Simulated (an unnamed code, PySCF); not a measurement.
# How long does CCSD(T) take for ZrN3H6F?

ZrN3H6F (SMILES [NH2][Zr]([NH2])([NH2])[F]) has 11 atoms, and is taken here as neutral and with spin multiplicity 1. A run at the CCSD(T)/def2-TZVPP level (264 basis functions) took 4.8 min in the unnamed code, on 4 threads of an Arm Neoverse V2.

Neighbour distances: Zr–F 1.93 Å, Zr–N 2.04 Å, N–H 1.01 Å. Single points, run with the unnamed code. Settings: core potential. Each run used 4 threads of an Arm Neoverse V2.

| Method | Basis | Energy (hartree) | Correlation energy (hartree) | HOMO–LUMO gap (eV) | Dipole (D) | Wall time | Notes |
| --- | --- | --- | --- | --- | --- | --- | --- |
| LDA | def2-TZVPP (264 functions) | −312.98645 | – | 4.74 | – | 1.1 s |  |
| BLYP-D4 | def2-TZVPP (264 functions) | −315.03290 | – | 4.74 | – | 2.2 s |  |
| B97M-V | def2-TZVPP (264 functions) | −315.04602 | – | 5.26 | – | 9.0 s |  |
| r²SCAN-D4 | def2-TZVPP (264 functions) | −314.99612 | – | 5.30 | 1.96 | 4.3 s | also forces |
| HSE06-D4 | def2-TZVPP (264 functions) | −314.78925 | – | 6.15 | – | 2.9 s |  |
| PBE0-D4 | def2-TZVPP (264 functions) | −314.80356 | – | 6.89 | – | 2.6 s |  |
| ωB97X-V | def2-TZVPP (264 functions) | −314.97964 | – | 10.82 | – | 8.0 s |  |
| B2PLYP | def2-TZVPP (264 functions) | −314.83590 | – | – | – | 5.5 s | 4 frozen orbitals |
| MP2 | def2-QZVPP (489 functions) | −314.54230 | −1.38163 | – | – | 16 s | 4 frozen orbitals |
| RPA@PBE | def2-TZVPP (264 functions) | −315.00057 | −1.93480 | – | – | 6.0 s | 4 frozen orbitals |
| CCSD(T) | def2-TZVPP (264 functions) | −314.46811 | −1.32487 | – | – | 4.8 min | 4 frozen orbitals |

With matching settings and hardware, B2PLYP/def2-TZVPP took about 4.8 times as long as LDA/def2-TZVPP, RPA@PBE/def2-TZVPP about 5.2 times and CCSD(T)/def2-TZVPP about 250 times. No ratio to LDA/def2-TZVPP is drawn for r²SCAN-D4/def2-TZVPP or MP2/def2-QZVPP, since the runs differ in settings.

Neighbour distances: Zr–F 1.93 Å, Zr–N 2.04 Å, N–H 1.01 Å. Single points, computed with PySCF 2.14.0. Settings: density fitting; core potential. Each one ran with 2 threads of an AMD EPYC 7R43 (Zen 3).

| Method | Basis | Energy (hartree) | Correlation energy (hartree) | HOMO–LUMO gap (eV) | Dipole (D) | Notes |
| --- | --- | --- | --- | --- | --- | --- |
| PBE-D4 | def2-TZVPP (264 functions) | −314.82799 | – | 4.78 | 1.96 |  |
| r²SCAN-D4 | def2-TZVPP (264 functions) | −314.99626 | – | 5.30 | 1.97 |  |
| ωB97M-V | def2-TZVPP (264 functions) | −314.92291 | – | 10.21 | 1.92 |  |
| PBE-QIDH | def2-TZVPP (264 functions) | −314.70547 | – | – | – | 4 frozen orbitals |
| MP2 | def2-TZVPP (264 functions) | −314.40199 | −1.25878 | – | – | 4 frozen orbitals |
| CCSD(T) | def2-SVP (117 functions) | −313.81517 | −1.01603 | – | – | 4 frozen orbitals |

The CCSD(T)/def2-TZVPP run was launched with `dft run in.yaml --threads 4 --pin off --events-out ev --progress --plain --max-ram 10444MiB`.

Times are wall-clock times, each measured once on a shared host, where other jobs can slow it. The unnamed code was a development build of December 2026, and later builds may differ in speed. Unless noted, its times include a search for a lower state from other starts. The results hold for the settings shown, and need not be converged.
